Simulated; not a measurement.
# How long does HSE06 take for Li65O31?

The system is a supercell of composition Li65O31 with a charge of +1 per cell. A run at the HSE06 level (96 atoms, 1×1×1 shifted k mesh) needed 3.8 min, on 7 threads of an Arm Neoverse V2. Every run below took under five minutes.

Cell: 96 atoms, edges of 9.160 Å, angles of 90°, 8.01 Å³ per atom. Single point with forces, populations and analysis of states, computed with an electronic-structure code. Settings: plane waves to 420 eV with PAW; a 1×1×1 shifted k mesh; no spin polarisation; symmetry off. HSE06 took 3.8 min on 7 threads of an Arm Neoverse V2. Result: gap 3.70 eV, largest force 0.054 eV/Å.

Starting cell: 96 atoms, edges of 9.160 Å, angles of 90°, 8.01 Å³ per atom. Its atoms' positions may differ from those above. Relaxation of the atoms, run with an electronic-structure code. Further output: populations. Settings: plane waves to 420 eV with PAW; a 1×1×1 shifted k mesh; no spin polarisation; symmetry off. PBEsol took 1.8 min on 7 threads of an Arm Neoverse V2. Result: gap 2.68 eV.

The HSE06 run was launched with `dft run in.yaml --threads 7 --pin off --max-ram 13300MiB --runs-dir r --events-out ev --progress --plain`.

Each time is the wall time of a single run on a host shared with other jobs, which makes it rough. The times of the program are those of a development build of December 2026. Gaps lie between the cell's highest filled and lowest empty level on the k mesh. Results belong to these settings; their convergence is not shown here.
